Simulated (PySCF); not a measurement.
# C7H9F at 2 levels of theory: results, times and hardware

C7H9F (SMILES CC1C=CCC(F)=C1) has 17 atoms, and is taken here as neutral and with spin multiplicity 1. An NMR calculation at the PBE0/pcSseg-1 level (181 basis functions) finished in 23 s in PySCF, on 1 thread of an Arm Neoverse V1.

Neighbour distances: C–F 1.36 Å, C–C 1.32 to 1.54 Å, C–H 1.08 to 1.10 Å. NMR calculations, computed with PySCF 2.14.0 (with in-house routines). Settings: pcSseg-1 (181 functions); density fitting. Hardware for each run: 1 thread of an Arm Neoverse V1.

| Method | Mean C shielding (ppm) | Mean H shielding (ppm) | HOMO–LUMO gap (eV) | Wall time | Notes |
| --- | --- | --- | --- | --- | --- |
| PBE | 90.8 | 28.20 | 5.08 | 20 s | continuum solvent, water |
| PBE0 | 95.3 | 28.42 | 7.24 | 23 s | also field gradients |

No ratio is drawn from the two times, since the runs differ in settings.

Times are wall-clock times, each measured once on a host shared with other jobs, which makes it rough. Results belong to these settings; their convergence is not shown here.
